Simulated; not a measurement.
# Timings for LaNiIn4: PBE and r²SCAN

The system is a crystal of composition LaNiIn4. A run at the r²SCAN level (12 atoms, 5×5×3 k mesh) took 9.5 s, on 4 threads of an AMD EPYC 9R45 (Zen 5). Every run below took under ten minutes.

Cell: 12 atoms, space group Cmcm, edges of 8.740, 8.740 and 7.221 Å, angles of 90°, 90° and 150.3°, 22.78 Å³ per atom. Single points with forces and stress, run with an electronic-structure code. Settings: a 5×5×3 k mesh.

| Method | Basis | Gap (eV) | Pressure (GPa) | Largest force (eV/Å) | Wall time | Hardware | Notes |
| --- | --- | --- | --- | --- | --- | --- | --- |
| PBE | norm-conserving potentials, 1497 eV | none | 2.5 | 0.090 | 3.1 min | 16 threads, Arm Neoverse N1 | spin-polarised |
| r²SCAN | PAW (an earlier set), 500 eV | none | 0.6 | 0.138 | 9.5 s | 4 threads, AMD EPYC 9R45 (Zen 5) | no spin polarisation |

No ratio is drawn from the two times, since the runs differ in hardware and settings.

Starting cell: 12 atoms, space group Cmcm, edges of 8.670, 8.670 and 7.388 Å, angles of 90°, 90° and 150.3°, 22.95 Å³ per atom. Relaxation of cell and atoms, computed with an electronic-structure code. Settings: plane waves to 500 eV with PAW; an 8×8×4 k mesh; no spin polarisation. r²SCAN took 5.0 min on 8 threads of an Arm Neoverse V1. Result: relaxed volume 22.98 Å³/atom, no gap.

The r²SCAN (single point) run was launched with `dft run input.yaml --threads 4 --pin off --max-ram 10240MiB --backend cpu --events-out ev --progress --plain --runs-dir out`.

Each time is the wall time of a single run, in some cases on a host shared with other jobs. The program was a development build of December 2026, and later builds may differ in speed. With spin, its times can include a search for a lower state. Some runs may not have reached the lowest state. Results belong to these settings; their convergence is not shown here.
